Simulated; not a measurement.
# Ga2H2O2F4 at 9 levels of theory: results, times and hardware

Ga2H2O2F4 has 10 atoms, and is taken here with a charge of +1 and with spin multiplicity 2. A run at the CCSD(T)/def2-TZVPP level (310 basis functions) finished in 7.0 min, on one NVIDIA H100 GPU and 2 threads of an AMD EPYC 7R13 (Zen 3). Every run below took under ten minutes.

Neighbour distances: Ga–Ga 2.88 Å, Ga–F 1.74 Å, Ga–O 1.92 Å, O–H 0.96 Å. Single points, computed with an electronic-structure code. Settings: unrestricted. Hardware for each run: one NVIDIA H100 GPU and 2 threads of an AMD EPYC 7R13 (Zen 3).

| Method | Basis | Energy (hartree) | Correlation energy (hartree) | Wall time | Notes |
| --- | --- | --- | --- | --- | --- |
| PBE-D4 | def2-TZVPP (310 functions) | −4399.74720 | – | 16 s |  |
| r²SCAN-D4 | def2-TZVPP (310 functions) | −4400.60406 | – | 21 s |  |
| HF | aug-pcseg-2 (440 functions) | −4395.24131 | – | 29 s | also forces |
| B3LYP-D4 | def2-TZVPP (310 functions) | −4400.93137 | – | 22 s |  |
| PBE0-D4 | def2-TZVPP (310 functions) | −4399.77879 | – | 33 s |  |
| ωB97M-V | def2-TZVPP (310 functions) | −4400.46331 | – | 21 s |  |
| B2PLYP | def2-TZVPP (310 functions) | −4399.77718 | – | 15 s | 24 frozen orbitals |
| MP2 | def2-QZVPP (580 functions) | −4397.85680 | −2.49860 | 40 s | 24 frozen orbitals |
| CCSD(T) | def2-TZVPP (310 functions) | −4397.17862 | −1.92897 | 7.0 min | 24 frozen orbitals |

No ratio to PBE-D4/def2-TZVPP is drawn for the higher levels, because of different settings or searches for a lower state. The T1 diagnostic reaches 0.056, so coupled cluster is less dependable here than usual.

The CCSD(T)/def2-TZVPP run was launched with `dft run in.yaml --threads 2 --pin off --events-out ev --progress --plain --max-ram 22528MiB --backend cuda --devices 0, --max-vram 18GiB`.

Times are wall-clock times, each measured once on a host shared with other jobs, which makes it rough. Other jobs may have used the GPU too. The times of the program are those of a development build of December 2026. Unless noted, its times include a search for a lower state from other starts. The results hold for the settings shown, and need not be converged.
